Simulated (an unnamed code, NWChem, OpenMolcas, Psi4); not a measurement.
The cost of calculations on SnNH4F

SnNH4F (SMILES [NH2][SnH2][F]) has 7 atoms, and is taken here as neutral and with spin multiplicity 1. A run at the CCSD(T)/def2-SVP level (74 basis functions) took 14 s in the unnamed code, on 1 thread of an Intel Xeon Platinum 8488C (Sapphire Rapids).

Neighbour distances: Sn–F 1.93 Å, Sn–N 1.99 Å, Sn–H 1.70 Å, N–H 1.01 Å. Single points, computed with the unnamed code. Settings: def2-SVP (74 functions); core potential. Each one ran with 1 thread of an Intel Xeon Platinum 8488C (Sapphire Rapids).

Method    Energy (hartree)  Correlation energy (hartree)  HOMO–LUMO gap (eV)  Wall time  Notes
PBE       −371.00520        –                             5.20                4.2 s
revPBE    −371.16953        –                             5.22                4.8 s
r²SCAN    −371.18302        –                             5.87                7.8 s
HF        −369.44592        –                             14.25               1.9 s
HSE06     −371.01322        –                             6.88                5.7 s
PBE0      −371.02200        –                             7.66                5.1 s
ωB97M-V   −371.07052        –                             11.76               40 s
PBE-QIDH  −370.69329        –                             –                   6.6 s      6 frozen orbitals
MP2       −369.92480        −0.47888                      –                   2.2 s      6 frozen orbitals
RPA@PBE   −370.16690        −0.76485                      –                   8.4 s      6 frozen orbitals
CCSD(T)   −369.96220        −0.51628                      –                   14 s       6 frozen orbitals

At the same numerical settings on the same kind of machine, ωB97M-V took about 9.5 times as long as PBE, PBE-QIDH about 1.6 times and RPA@PBE about 2.0 times. No ratio to PBE is drawn for MP2 or CCSD(T), because of different settings or possibly different loads on the hosts. MP2 gives 93 % of the correlation energy of CCSD(T).

The geometry is the same as above. Single points, run with Psi4 1.11. Settings: def2-SVP (74 functions); core potential.

Method      Energy (hartree)  Correlation energy (hartree)  HOMO–LUMO gap (eV)  Dipole (D)  Hardware                                             Notes
PBE         −371.00519        –                             5.20                3.58        1 thread, Intel Xeon Platinum 8259CL (Cascade Lake)  also forces
r²SCAN      −371.18315        –                             5.87                3.75        1 thread, Intel Xeon Platinum 8259CL (Cascade Lake)  also forces
HF          −369.44592        –                             14.25               4.28        1 thread, Intel Xeon Platinum 8375C (Ice Lake)       also forces
HSE06       −371.03461        –                             6.86                3.82        1 thread, AMD EPYC 9B45 (Zen 5)                      also forces
DSD-PBEP86  −370.44268        –                             –                   –           1 thread, Intel Xeon 6975P-C (Granite Rapids)        6 frozen orbitals; density fitting for correlation
MP2         −369.92480        −0.47888                      –                   –           1 thread, Intel Xeon Platinum 8375C (Ice Lake)       6 frozen orbitals
MP3         −369.94031        −0.49439                      –                   –           1 thread, Intel Xeon 6975P-C (Granite Rapids)        6 frozen orbitals
CCSD        −369.95158        −0.50567                      –                   –           1 thread, Intel Xeon Platinum 8375C (Ice Lake)       6 frozen orbitals

MP2 gives 95 % of the correlation energy of CCSD.

The geometry is the same as above. Single points, run with OpenMolcas 26.06. Settings: def2-SVP (74 functions); core potential. Hardware for each run: 1 thread of an Arm Neoverse V2.

Method   Energy (hartree)  Correlation energy (hartree)  HOMO–LUMO gap (eV)  Dipole (D)  Notes
PBE      −371.00520        –                             5.20                3.58        also forces
r²SCAN   −371.18297        –                             5.87                3.75        also forces
HF       −369.44592        –                             14.25               4.28        also forces
PBE0     −371.02200        –                             7.66                3.83        also forces
B2PLYP   −370.76916        –                             –                   –           6 frozen orbitals
MP2      −369.92480        −0.47888                      –                   –           6 frozen orbitals
CCSD(T)  −369.96220        −0.51628                      –                   –           6 frozen orbitals

MP2 gives 93 % of the correlation energy of CCSD(T).

The geometry is the same as above. Single points, run with NWChem 7.3.0. Settings: def2-SVP (74 functions); core potential. Each one ran with 1 thread of an Intel Xeon at 2.3 GHz.

Method   Energy (hartree)  Correlation energy (hartree)  HOMO–LUMO gap (eV)  Dipole (D)  Notes
PBE      −371.00520        –                             5.20                3.58        also forces
HF       −369.44592        –                             14.25               4.28        also forces
B3LYP    −371.25161        –                             7.05                3.77        also forces
MP2      −369.92480        −0.47888                      –                   –           6 frozen orbitals; also forces
CCSD(T)  −369.96220        −0.51628                      –                   –           6 frozen orbitals

MP2 gives 93 % of the correlation energy of CCSD(T).

The CCSD(T) (unnamed code) run was launched with:
    dft run run.yaml --threads 1 --pin off --max-ram 3480MiB --events-out events.jsonl --progress --plain --runs-dir runs

Each time is the wall time of a single run on a shared host, where other jobs can slow it. The times of the unnamed code are those of a development build of December 2026. Unless noted, its times include a search for a lower state from other starts. The results hold for the settings shown, and need not be converged.
